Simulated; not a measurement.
# Timings for C7H6N2: HF and r²SCAN

C7H6N2 (SMILES C#Cn1ccc(C=C)n1) has 15 atoms, and is taken here as neutral and with spin multiplicity 1. A run at the r²SCAN-D4/def2-SVP level (156 basis functions) took 8.8 s, on 2 threads of an AMD EPYC (Zen 3). Every run below took under ten seconds.

Neighbour distances: N–N 1.33 Å, C–N 1.32 to 1.36 Å, C–C 1.20 to 1.44 Å, C–H 1.05 to 1.08 Å. Single points, run with an electronic-structure code. Each run used 2 threads of an AMD EPYC (Zen 3).

| Method | Basis | Energy (hartree) | HOMO–LUMO gap (eV) | Wall time | Notes |
| --- | --- | --- | --- | --- | --- |
| r²SCAN-D4 | def2-SVP (156 functions) | −379.23000 | 4.17 | 8.8 s | no search from other starts |
| HF | STO-3G (51 functions) | −372.62876 | – | 1.9 s |  |

No cost ratio is given, since the runs differ in settings.

The r²SCAN-D4/def2-SVP run was launched with `dft run input.yaml --threads 2 --pin off --max-ram 5220MiB --events-out events.jsonl --progress --plain --runs-dir runs`.

Each time is the wall time of a single run on a shared host, where other jobs can slow it. The program was a development build of December 2026, and later builds may differ in speed. Unless noted, its times include a search for a lower state from other starts. The results hold for the settings shown, and need not be converged.
